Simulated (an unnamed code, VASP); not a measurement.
K3ScSb2: PBEsol and r²SCAN

The system is a crystal of composition K3ScSb2. A relaxation of cell and atoms at the r²SCAN+rVV10 level (6 atoms, 6×6×2 k mesh) took 77 min in VASP, with 1 MPI rank on an Intel Xeon.

Starting cell: 6 atoms, space group P4/mmm, edges of 4.734, 4.734 and 10.990 Å, angles of 90°, 41.04 Å³ per atom. Relaxation of cell and atoms, computed with VASP 6.6.1. Settings: plane waves to 550 eV with PAW (K_sv, Sb, Sc_sv); a 6×6×2 k mesh; no spin polarisation. r²SCAN+rVV10 took 77 min with 1 MPI rank on an Intel Xeon. Result: relaxed volume 42.05 Å³/atom, no gap.

The time of r²SCAN+rVV10 includes a first relaxation with PBE, which took 20 min.

Starting cell: 6 atoms, space group P4/mmm, edges of 4.001, 4.001 and 12.264 Å, angles of 90°, 32.72 Å³ per atom. Relaxation of cell and atoms, computed with the unnamed code. Settings: plane waves to 420 eV with PAW; a 6×6×2 k mesh; no spin polarisation; PBEsol. Result: relaxed volume 41.04 Å³/atom, no gap.

Each step of the r²SCAN+rVV10 run was launched with:
    mpirun -np 1 vasp_std > vasp.out

Each time is the wall time of a single run on a host shared with other jobs, which makes it rough. Results belong to these settings; their convergence is not shown here.
